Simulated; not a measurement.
C5H7FN2 at 3 levels of theory: results, times and hardware

C5H7FN2 (SMILES CCn1cncc1F) has 15 atoms, and is taken here as neutral and with spin multiplicity 1. A run at the CCSD(T)/def2-SVP level (147 basis functions) took 34 s, on 4 threads of an Arm Neoverse V2. Every run below took under a minute.

Neighbour distances: C–F 1.33 Å, C–N 1.32 to 1.46 Å, C–C 1.38 to 1.53 Å, C–H 1.10 to 1.11 Å. Single points, run with an electronic-structure code. Hardware for each run: 4 threads of an Arm Neoverse V2.

Method   Basis                       Energy (hartree)  Correlation energy (hartree)  Wall time  Notes
MP2      def2-TZVPP (346 functions)  −403.34739        −1.46914                      8.4 s      8 frozen orbitals
CCSD(T)  def2-SVP (147 functions)    −402.69545        −1.27558                      34 s       8 frozen orbitals

No cost ratio is given, since the runs differ in settings.

Another geometry was used too. Neighbour distances: C–F 1.34 Å, C–N 1.30 to 1.44 Å, C–C 1.36 to 1.53 Å, C–H 1.07 to 1.09 Å. Single point, computed with an electronic-structure code. Settings: def2-SVP (147 functions); no search from other starts. r²SCAN-D4 took 1.7 s on 4 threads of an Arm Neoverse V2. Result: energy −403.55894 hartree.

The CCSD(T)/def2-SVP run was launched with:
    dft run input.yaml --threads 4 --pin off --max-ram 7830MiB --events-out events.jsonl --progress --plain --runs-dir runs

Each time is the wall time of a single run on a shared host, where other jobs can slow it. The times of the program are those of a development build of December 2026. Unless noted, its times include a search for a lower state from other starts. The results hold for the settings shown, and need not be converged.
